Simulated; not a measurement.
Timings for CsTl: PBE and r²SCAN

The system is a crystal of composition CsTl. A run at the r²SCAN level (2 atoms, 12×12×12 k mesh) took 62 s, on 1 thread of an Intel Xeon Platinum 8259CL (Cascade Lake).

Cell: 2 atoms, space group Pm-3m, edges of 4.664 Å, angles of 90°, 50.71 Å³ per atom. Single points with forces, stress, bands on a path, DOS, Bader charges, populations and fields on a grid, run with an electronic-structure code. Settings: a 12×12×12 k mesh; no spin polarisation. Hardware for each run: 1 thread of an Intel Xeon Platinum 8259CL (Cascade Lake).

Method  Basis        Gap (eV)  Pressure (GPa)  Wall time
PBE     PAW, 420 eV  none      0.0             33 s
r²SCAN  PAW, 500 eV  none      −0.5            62 s

No cost ratio is given, since the runs differ in settings.

The r²SCAN run was launched with:
    dft run input.yaml --threads 1 --pin off --max-ram 2048MiB --backend cpu --events-out ev --progress --plain --runs-dir out

Each time is the wall time of a single run on a shared host, where other jobs can slow it. The times of the program are those of a development build of December 2026. The results hold for the settings shown, and need not be converged.
